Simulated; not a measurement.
# WAl6 at 2 levels of theory: results, times and hardware

The system is a crystal of composition WAl6. A run at the r²SCAN level (7 atoms, 6×6×8 k mesh) finished in 9.4 s, on 1 thread of an Intel Xeon 6975P-C (Granite Rapids). Every run below took under five minutes.

Cell: 7 atoms, space group P4/mmm, edges of 5.622, 5.622 and 3.755 Å, angles of 90°, 16.96 Å³ per atom. Single points with forces and stress, run with an electronic-structure code. Settings: a 6×6×8 k mesh; no spin polarisation. Each run used 1 thread of an Intel Xeon 6975P-C (Granite Rapids).
- PBE (plane waves to 420 eV with PAW; also bands on a path, DOS, Bader charges, populations and fields on a grid): 87 s; no gap, pressure 0.0 GPa, largest force 0.003 eV/Å
- r²SCAN (plane waves to 500 eV with PAW): 9.4 s; no gap, pressure −2.1 GPa, largest force 0.134 eV/Å

No cost ratio is given, since the runs differ in settings.

The r²SCAN run was launched with `dft run input.yaml --threads 1 --pin off --max-ram 2560MiB --backend cpu --events-out ev --progress --plain --runs-dir out`.

Each time is the wall time of a single run on a host shared with other jobs, which makes it rough. The program was a development build of December 2026, and later builds may differ in speed. Results belong to these settings; their convergence is not shown here.
